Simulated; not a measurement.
# What CAM-B3LYP and PBE0 cost for C2H2NSi

C2H2NSi (SMILES C#C[Si]=N) has 6 atoms, and is taken here as neutral and with spin multiplicity 2. A geometry optimisation at the PBE0-D4/def2-SVP level (70 basis functions) took 58 s, on 1 thread of an Arm Neoverse N1. Every run below took under a minute.

Neighbour distances at the start include: Si–N 1.64 Å, Si–C 1.83 Å, C–C 1.23 Å, N–H 1.03 Å. Geometry optimisations, run with an electronic-structure code. Settings: def2-SVP (70 functions); unrestricted.

| Method | Energy (hartree) | Dipole (D) | Wall time | Hardware |
| --- | --- | --- | --- | --- |
| CAM-B3LYP-D4 | −421.26761 | 1.03 | 45 s | 1 thread, Intel Xeon Platinum 8259CL (Cascade Lake) |
| PBE0-D4 | −421.05394 | 1.18 | 58 s | 1 thread, Arm Neoverse N1 |

No ratio is drawn from the two times, since the runs differ in hardware.

The PBE0-D4 run was launched with `dft run input.yaml --threads 1 --pin off --max-ram 2560MiB --backend cpu --events-out ev --progress --plain --runs-dir out`.

Each time is the wall time of a single run on a shared host, where other jobs can slow it. The program was a development build of December 2026, and later builds may differ in speed. Unless noted, its times include a search for a lower state from other starts. The results hold for the settings shown, and need not be converged.
